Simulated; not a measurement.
# Timings for CHOSSn: HF and r²SCAN

CHOSSn (SMILES [O]1[CH]2[S][Sn]12) has 5 atoms, and is taken here as neutral and with spin multiplicity 2. A run at the r²SCAN-D4/def2-SVP level (77 basis functions) finished in 11 s, on 1 thread of an AMD EPYC (Zen 3). Every run below took under a minute.

Neighbour distances include: Sn–S 2.49 Å, Sn–O 2.27 Å, Sn–C 2.37 Å, C–S 1.76 Å. Single points, run with an electronic-structure code. Settings: unrestricted. Each one ran with 1 thread of an AMD EPYC (Zen 3).

| Method | Basis | Energy (hartree) | Wall time | Notes |
| --- | --- | --- | --- | --- |
| r²SCAN-D4 | def2-SVP (77 functions) | −726.19708 | 11 s | no search from other starts; core potential |
| HF | STO-3G (47 functions) | −6468.24690 | 12 s |  |

No cost ratio is given, since the runs differ in settings. ⟨S²⟩ of the unrestricted determinant reaches 0.94, against 0.75 for a pure spin state. A busy host probably lengthened the run of HF/STO-3G.

The r²SCAN-D4/def2-SVP run was launched with `dft run input.yaml --threads 1 --pin off --max-ram 2610MiB --events-out events.jsonl --progress --plain --runs-dir runs`.

Times are wall-clock times, each measured once on a shared host, where other jobs can slow it. The times of the program are those of a development build of December 2026. Unless noted, its times include a search for a lower state from other starts. The results hold for the settings shown, and need not be converged.
